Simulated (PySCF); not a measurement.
C4H5O at 2 levels of theory: results, times and hardware

C4H5O (SMILES C=C=C(C)[O-]) has 10 atoms, and is taken here with a charge of −1 and with spin multiplicity 1. A run at the PBE0-D3(BJ)/ma-def2-TZVP level (205 basis functions) took 8.2 s in PySCF, on 1 thread of an Arm Neoverse V2. Every run below took under ten seconds.

Neighbour distances: C–O 1.26 Å, C–C 1.33 to 1.53 Å, C–H 1.10 to 1.11 Å. Single points, run with PySCF 2.14.0 (with in-house routines). Settings: ma-def2-TZVP (205 functions); density fitting. Each one ran with 1 thread of an Arm Neoverse V2.

Method       Energy (hartree)  HOMO–LUMO gap (eV)  Wall time
HF           −229.26000        6.90                2.4 s
PBE0-D3(BJ)  −230.43925        3.39                8.2 s

No ratio is drawn from the two times, because of a very short run.

Times are wall-clock times, each measured once on a host shared with other jobs, which makes it rough. The results hold for the settings shown, and need not be converged.
